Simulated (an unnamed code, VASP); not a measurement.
# What r²SCAN cost for CuGeN

The system is a crystal of composition CuGeN. A relaxation of cell and atoms at the r²SCAN+rVV10 level (6 atoms, 6×6×4 k mesh) finished in 56 s in the unnamed code, on 2 threads of an Arm Neoverse V1.

Starting cell: 6 atoms, space group P4/nmm, edges of 3.728, 3.728 and 6.205 Å, angles of 90°, 14.37 Å³ per atom. Relaxation of cell and atoms, run with the unnamed code. Further output: fields on a grid. Settings: plane waves to 500 eV with PAW; a 6×6×4 k mesh; no spin polarisation. r²SCAN+rVV10 took 56 s on 2 threads of an Arm Neoverse V1. Result: relaxed volume 14.36 Å³/atom, no gap.

Another cell: 6 atoms, space group P4/nmm, edges of 4.569, 4.569 and 3.701 Å, angles of 90°, 12.88 Å³ per atom. Single point with forces, stress and fields on a grid, run with VASP 6.6.1. Settings: plane waves to 600 eV with PAW (Cu, Ge_d, N); a 6×6×4 k mesh; no spin polarisation; PBEsol. Result: no gap, pressure 0.4 GPa, largest force 0.011 eV/Å.

The r²SCAN+rVV10 run was launched with `dft run input.yaml --threads 2 --pin off --max-ram 2211MiB --backend cpu --events-out ev --progress --plain --runs-dir out`.

Each time is the wall time of a single run on a shared host, where other jobs can slow it. The unnamed code was a development build of December 2026, and later builds may differ in speed. Results belong to these settings; their convergence is not shown here.
